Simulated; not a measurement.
# C2Cl3F3: results and run times by method

C2Cl3F3 has 8 atoms, and is taken here with a charge of +1 and with spin multiplicity 2. A run at the CCSD(T)/def2-TZVPP level (281 basis functions) finished in 54 s, on one NVIDIA H100 GPU and 2 threads of an AMD EPYC 7R13 (Zen 3). Every run below took under a minute.

Neighbour distances: C–Cl 1.76 Å, C–F 1.33 Å, C–C 1.56 Å. Single points, computed with an electronic-structure code. Settings: unrestricted. Each one ran with one NVIDIA H100 GPU and 2 threads of an AMD EPYC 7R13 (Zen 3).

| Method | Basis | Energy (hartree) | Correlation energy (hartree) | Wall time | Notes |
| --- | --- | --- | --- | --- | --- |
| PBE-D4 | def2-TZVPP (281 functions) | −1755.22619 | – | 8.0 s |  |
| r²SCAN-D4 | def2-TZVPP (281 functions) | −1755.88618 | – | 8.0 s |  |
| B3LYP-D4 | def2-TZVPP (281 functions) | −1756.17329 | – | 5.5 s |  |
| PBE0-D4 | def2-TZVPP (281 functions) | −1755.31006 | – | 4.9 s |  |
| ωB97M-V | def2-TZVPP (281 functions) | −1755.96255 | – | 23 s |  |
| B2PLYP | def2-TZVPP (281 functions) | −1755.50829 | – | 13 s | 20 frozen orbitals |
| MP2 | def2-QZVPP (495 functions) | −1754.11268 | −1.74498 | 45 s | 20 frozen orbitals |
| CCSD(T) | def2-TZVPP (281 functions) | −1754.03618 | −1.72307 | 54 s | 20 frozen orbitals |

No ratio to PBE-D4/def2-TZVPP is drawn for the higher levels, because of different settings or searches for a lower state. The T1 diagnostic reaches 0.049, so coupled cluster is less dependable here than usual.

The CCSD(T)/def2-TZVPP run was launched with `dft run in.yaml --threads 2 --pin off --events-out ev --progress --plain --max-ram 22528MiB --backend cuda --devices 0, --max-vram 18GiB`.

Each time is the wall time of a single run on a host shared with other jobs, which makes it rough. Other jobs may have used the GPU too. The times of the program are those of a development build of December 2026. Unless noted, its times include a search for a lower state from other starts. Results belong to these settings; their convergence is not shown here.
